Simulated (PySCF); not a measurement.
# What PBE and PBE0 cost for C5H4O3S

C5H4O3S (SMILES C#CC#CCS(=O)(=O)O) has 13 atoms, and is taken here as neutral and with spin multiplicity 1. A TDDFT calculation at the PBE0/6-311G** level (194 basis functions) finished in 50 s in PySCF, on 1 thread of an Arm Neoverse N1. Every run below took under five minutes.

Neighbour distances include: S–O 1.42 to 1.61 Å, C–S 1.82 Å, C–C 1.20 to 1.43 Å, O–H 0.96 Å. TDDFT calculations with polarisability, computed with PySCF 2.14.0 (with in-house routines). Settings: density fitting. Each one ran with 1 thread of an Arm Neoverse N1.

| Method | Basis | Lowest singlet excitation (eV) | HOMO–LUMO gap (eV) | Wall time | Notes |
| --- | --- | --- | --- | --- | --- |
| PBE | 6-31++G** (190 functions) | 4.45 | 4.38 | 68 s | 6 singlets and 2 triplets |
| PBE0 | 6-311G** (194 functions) | 4.62 | 6.43 | 50 s | 6 singlets and 2 triplets |

No cost ratio is given, since the runs differ in settings.

Each time is the wall time of a single run on a shared host, where other jobs can slow it. Results belong to these settings; their convergence is not shown here.
